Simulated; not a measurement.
# Timings for GePH2: PBE, CCSDT(Q) and more

GePH2 has 4 atoms, and is taken here as neutral and with spin multiplicity 2. A run at the CCSDT(Q)/cc-pVTZ level (105 basis functions) took 24 s, on one NVIDIA H100 GPU and 2 threads of an AMD EPYC 7R13 (Zen 3). Every run below took under five minutes.

Neighbour distances: Ge–P 2.14 Å, Ge–H 1.56 Å, P–H 1.42 Å. Single points, computed with an electronic-structure code. Settings: unrestricted.

| Method | Basis | Energy (hartree) | Correlation energy (hartree) | Wall time | Hardware | Notes |
| --- | --- | --- | --- | --- | --- | --- |
| PBE | cc-pVTZ (105 functions) | −2419.08019 | – | 2.7 s | 1 × NVIDIA H100 + 2 threads, AMD EPYC 7R13 (Zen 3) |  |
| r²SCAN | cc-pVTZ (105 functions) | −2419.51696 | – | 3.8 s | 1 × NVIDIA H100 + 2 threads, AMD EPYC 7R13 (Zen 3) |  |
| HF | cc-pVTZ (105 functions) | −2417.27387 | – | 6.5 s | 1 thread, AMD EPYC 7R13 (Zen 3) |  |
| B3LYP | cc-pVTZ (105 functions) | −2419.62090 | – | 3.1 s | 1 × NVIDIA H100 + 2 threads, AMD EPYC 7R13 (Zen 3) |  |
| HSE06 | cc-pVTZ (105 functions) | −2419.15297 | – | 2.8 s | 1 × NVIDIA H100 + 2 threads, AMD EPYC 7R13 (Zen 3) |  |
| ωB97M-V | cc-pVTZ (105 functions) | −2419.40622 | – | 3.3 s | 1 × NVIDIA H100 + 2 threads, AMD EPYC 7R13 (Zen 3) |  |
| B2PLYP | cc-pVTZ (105 functions) | −2419.01399 | – | 4.3 s | 1 × NVIDIA H100 + 2 threads, AMD EPYC 7R13 (Zen 3) | 19 frozen orbitals |
| RPA@PBE | cc-pVTZ (105 functions) | −2417.69268 | −0.46300 | 3.3 s | 1 × NVIDIA H100 + 2 threads, AMD EPYC 7R13 (Zen 3) | 19 frozen orbitals |
| CCSD(T) | cc-pVTZ (105 functions) | −2417.55622 | −0.28232 | 10 s | 1 × NVIDIA H100 + 2 threads, AMD EPYC 7R13 (Zen 3) | 19 frozen orbitals |
| CCSDT | cc-pVDZ (55 functions) | −2417.42144 | −0.23332 | 66 s | 1 thread, Intel Xeon 6975P-C (Granite Rapids) | 19 frozen orbitals; density fitting; also forces |
| CCSDT(Q) | cc-pVTZ (105 functions) | −2417.56037 | −0.28647 | 24 s | 1 × NVIDIA H100 + 2 threads, AMD EPYC 7R13 (Zen 3) | 19 frozen orbitals |

No ratio to PBE/cc-pVTZ is drawn for the higher levels, because of different hardware or settings or searches for a lower state. ⟨S²⟩ of the unrestricted determinant reaches 1.22, against 0.75 for a pure spin state. CCSDT(Q)/cc-pVTZ lies 4.15 millihartree below CCSD(T)/cc-pVTZ. The T1 diagnostic reaches 0.088, so coupled cluster is less dependable here than usual.

Another geometry was used too. Neighbour distances: Ge–P 2.13 Å, Ge–H 1.55 Å, P–H 1.52 Å. The geometry need not be a minimum. Single points, run with an electronic-structure code. Settings: unrestricted. Each one ran with 1 thread of an Intel Xeon 6975P-C (Granite Rapids).

| Method | Basis | Energy (hartree) | Correlation energy (hartree) | Wall time | Notes |
| --- | --- | --- | --- | --- | --- |
| PBE | cc-pVDZ (55 functions) | −2418.99429 | – | 1.1 s |  |
| MP2 | def2-SVP (60 functions) | −2417.01936 | −0.17586 | 4.0 s | 19 frozen orbitals |

No ratio is drawn from the two times, since the runs differ in settings. ⟨S²⟩ of the unrestricted determinant reaches 1.22, against 0.75 for a pure spin state.

The CCSDT(Q)/cc-pVTZ run was launched with `dft run in.yaml --threads 2 --pin off --events-out ev --progress --plain --max-ram 16896MiB --backend cuda --devices 0, --max-vram 18GiB`.

Each time is the wall time of a single run on a host shared with other jobs, which makes it rough. Other jobs may have used the GPU too. The times of the program are those of a development build of December 2026. Unless noted, its times include a search for a lower state from other starts. Results belong to these settings; their convergence is not shown here.
